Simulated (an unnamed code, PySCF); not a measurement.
How long does PBE0 take for C5H11F?

C5H11F (SMILES CCCC(C)F) has 17 atoms, and is taken here as neutral and with spin multiplicity 1. An NMR calculation at the PBE0/pcSseg-2 level (370 basis functions) finished in 51 s in PySCF, on 1 thread of an Arm Neoverse V2.

Neighbour distances: C–F 1.40 Å, C–C 1.51 to 1.52 Å, C–H 1.09 to 1.10 Å. NMR calculations, computed with PySCF 2.14.0 (with in-house routines). Settings: pcSseg-2 (370 functions); density fitting. Each one ran with 1 thread of an Arm Neoverse V2.

Method   Mean C shielding (ppm)  Mean H shielding (ppm)  HOMO–LUMO gap (eV)  Wall time  Notes
KT3      141.3                   30.05                   7.38                68 s
B97-2    143.9                   30.08                   9.40                48 s
PBE0     144.5                   29.98                   9.63                51 s       also field gradients
ωB97X-D  144.9                   30.10                   13.21               64 s

On like hardware and at like settings, ωB97X-D took about as long as KT3. No ratio to KT3 is drawn for PBE0, since the runs differ in settings.

Another geometry was used too. Neighbour distances: C–F 1.39 Å, C–C 1.52 to 1.53 Å, C–H 1.09 to 1.10 Å. Single point, computed with the unnamed code. Settings: def2-SVP (139 functions); no search from other starts. r²SCAN-D4 result: energy −296.61213 hartree.

The r²SCAN-D4/def2-SVP run was launched with:
    dft run input.yaml --threads 2 --pin off --max-ram 4350MiB --events-out events.jsonl --progress --plain --runs-dir runs

Times are wall-clock times, each measured once on a shared host, where other jobs can slow it. Results belong to these settings; their convergence is not shown here.
